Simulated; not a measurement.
# Timings for CH3ClOZn: HF and B3LYP

CH3ClOZn has 7 atoms, and is taken here with a charge of +1 and with spin multiplicity 2. A run at the B3LYP/6-31G* level (91 basis functions) finished in 46 s, on 1 thread of an Arm Neoverse V2.

Neighbour distances include: Zn–O 1.77 Å, Zn–C 1.93 Å, C–Cl 1.80 Å, O–H 0.96 Å. Single points, run with an electronic-structure code. Settings: unrestricted. Each one ran with 1 thread of an Arm Neoverse V2.
- HF (STO-3G, 40 functions): 5.1 s; energy −2324.82352 hartree
- B3LYP (6-31G*, 91 functions): 46 s; energy −2354.10472 hartree

No cost ratio is given, since the runs differ in settings. ⟨S²⟩ of the unrestricted determinant reaches 0.99, against 0.75 for a pure spin state.

The B3LYP/6-31G* run was launched with `dft run molecule.yaml --threads 1 --pin off --max-ram 2610MiB --events-out events.jsonl --progress --plain --runs-dir runs`.

Times are wall-clock times, each measured once on a shared host, where other jobs can slow it. The times of the program are those of a development build of December 2026. Unless noted, its times include a search for a lower state from other starts. Results belong to these settings; their convergence is not shown here.
